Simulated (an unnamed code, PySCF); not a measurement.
C2H7Al: results and run times by method

C2H7Al has 10 atoms, and is taken here as neutral and with spin multiplicity 1. A run at the CCSD(T)/def2-TZVPP level (202 basis functions) needed 42 s in the unnamed code, on 2 threads of an Arm Neoverse V1. Every run below took under ten minutes.

Neighbour distances: Al–C 2.15 to 2.27 Å, C–C 1.39 Å, Al–H 1.58 to 1.66 Å, C–H 1.08 Å. The geometry comes from a search for a transition state. Single points, computed with the unnamed code. Each one ran with 2 threads of an Arm Neoverse V1.

Method     Basis                       Energy (hartree)  Correlation energy (hartree)  HOMO–LUMO gap (eV)  Wall time  Notes
LDA        def2-TZVPP (202 functions)  −320.98205        –                             –                   1.3 s
PBE-D4     def2-TZVPP (202 functions)  −322.56945        –                             –                   2.1 s
B97M-V     def2-TZVPP (202 functions)  −322.77361        –                             –                   11 s
r²SCAN-D4  def2-TZVPP (202 functions)  −322.74384        –                             –                   4.3 s
HF         STO-3G (26 functions)       −317.76487        –                             –                   0.10 s
B3LYP-D4   def2-TZVPP (202 functions)  −322.86401        –                             –                   2.6 s
PBE0-D4    def2-TZVPP (202 functions)  −322.60596        –                             6.18                2.7 s
ωB97M-V    def2-TZVPP (202 functions)  −322.74115        –                             –                   9.0 s
B2PLYP     def2-TZVPP (202 functions)  −322.61837        –                             –                   4.7 s      7 frozen orbitals
MP2        def2-QZVPP (394 functions)  −322.17551        −0.47950                      –                   19 s       7 frozen orbitals
RPA@PBE    def2-TZVPP (202 functions)  −322.46745        −0.82121                      –                   4.9 s      7 frozen orbitals
CCSD(T)    def2-TZVPP (202 functions)  −322.19908        −0.51438                      –                   42 s       7 frozen orbitals

At the same numerical settings on the same kind of machine, B2PLYP/def2-TZVPP took about 2.2 times as long as PBE-D4/def2-TZVPP, RPA@PBE/def2-TZVPP about 2.3 times and CCSD(T)/def2-TZVPP about 20 times. No ratio to PBE-D4/def2-TZVPP is drawn for MP2/def2-QZVPP, since the runs differ in settings.

Neighbour distances: Al–C 2.15 to 2.27 Å, C–C 1.39 Å, Al–H 1.58 to 1.66 Å, C–H 1.08 Å. The geometry comes from a search for a transition state. Single points, run with PySCF 2.14.0. Settings: def2-TZVPP (202 functions); density fitting. Hardware for each run: 2 threads of an Intel Xeon Platinum 8375C (Ice Lake).

Method     Energy (hartree)  Correlation energy (hartree)  HOMO–LUMO gap (eV)  Dipole (D)  Notes
PBE-D4     −322.56955        –                             4.24                2.27
r²SCAN-D4  −322.74392        –                             4.63                2.40
B3LYP-D4   −322.86407        –                             5.77                2.40
PBE-QIDH   −322.49820        –                             –                   –           7 frozen orbitals
MP2        −322.13586        −0.45123                      –                   –           7 frozen orbitals
CCSD(T)    −322.19937        −0.51474                      –                   –           7 frozen orbitals

MP2 gives 88 % of the correlation energy of CCSD(T).

The CCSD(T)/def2-TZVPP (unnamed code) run was launched with:
    dft run in.yaml --threads 2 --pin off --events-out ev --progress --plain --max-ram 4352MiB

Times are wall-clock times, each measured once on a host shared with other jobs, which makes it rough. The times of the unnamed code are those of a development build of December 2026. Unless noted, its times include a search for a lower state from other starts. Results belong to these settings; their convergence is not shown here.
